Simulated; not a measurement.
# CH6BNS: results and run times by method

CH6BNS (SMILES C[NH+]1[BH2-]S1) has 10 atoms, and is taken here as neutral and with spin multiplicity 1. A run at the r²SCAN-D4/def2-SVP level (90 basis functions) needed 3.3 s, on 2 threads of an Intel Xeon at 2.5 GHz (Skylake/Cascade Lake). Every run below took under ten seconds.

Neighbour distances include: N–S 1.77 Å, B–S 1.88 Å, C–N 1.45 Å, B–N 1.55 Å. Single points, run with an electronic-structure code. Each one ran with 2 threads of an Intel Xeon at 2.5 GHz (Skylake/Cascade Lake).
- r²SCAN-D4 (def2-SVP, 90 functions; no search from other starts): 3.3 s; energy −519.18492 hartree
- HF (STO-3G, 30 functions): 0.66 s; energy −512.20004 hartree

No cost ratio is given, since the runs differ in settings.

The r²SCAN-D4/def2-SVP run was launched with `dft run input.yaml --threads 2 --pin off --max-ram 4350MiB --events-out events.jsonl --progress --plain --runs-dir runs`.

Times are wall-clock times, each measured once on a host shared with other jobs, which makes it rough. The program was a development build of December 2026, and later builds may differ in speed. Unless noted, its times include a search for a lower state from other starts. Results belong to these settings; their convergence is not shown here.
